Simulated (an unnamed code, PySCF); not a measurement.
# The cost of calculations on C5H5Br

C5H5Br (SMILES BrC1=CC=CC1) has 11 atoms, and is taken here as neutral and with spin multiplicity 1. A run at the CCSD(T)/def2-SVP level (127 basis functions) needed 19 s in the unnamed code, on 2 threads of an Intel Xeon Platinum 8375C (Ice Lake).

Neighbour distances: C–Br 1.88 Å, C–C 1.35 to 1.51 Å, C–H 1.09 to 1.11 Å. Single points, computed with the unnamed code. Each run used 2 threads of an Intel Xeon Platinum 8375C (Ice Lake).
- MP2 (def2-TZVPP, 273 functions; 14 frozen orbitals): 9.0 s; energy −2765.76964 hartree, correlation energy −1.07578 hartree
- CCSD(T) (def2-SVP, 127 functions; 14 frozen orbitals): 19 s; energy −2765.13086 hartree, correlation energy −0.96342 hartree

No ratio is drawn from the two times, since the runs differ in settings.

Another geometry was used too. Neighbour distances: C–Br 1.88 Å, C–C 1.34 to 1.49 Å, C–H 1.07 to 1.09 Å. TDDFT calculation with polarisability and fields on a grid, computed with PySCF 2.14.0 (with in-house routines). Settings: def2-SVPD (181 functions); density fitting; PBE0 (6 singlets and 2 triplets). Result: lowest singlet excitation 4.71 eV, HOMO–LUMO gap 5.41 eV.

Neighbour distances: C–Br 1.88 Å, C–C 1.34 to 1.49 Å, C–H 1.07 to 1.09 Å. Single point, computed with the unnamed code. Settings: def2-SVP (127 functions); no search from other starts. r²SCAN-D4 took 5.4 s on 2 threads of an AMD EPYC (Zen 3). Result: energy −2767.08102 hartree, HOMO–LUMO gap 3.83 eV.

The CCSD(T)/def2-SVP run was launched with `dft run input.yaml --threads 2 --pin off --max-ram 4350MiB --events-out events.jsonl --progress --plain --runs-dir runs`.

Times are wall-clock times, each measured once on a host shared with other jobs, which makes it rough. The unnamed code was a development build of December 2026, and later builds may differ in speed. Unless noted, its times include a search for a lower state from other starts. Results belong to these settings; their convergence is not shown here.
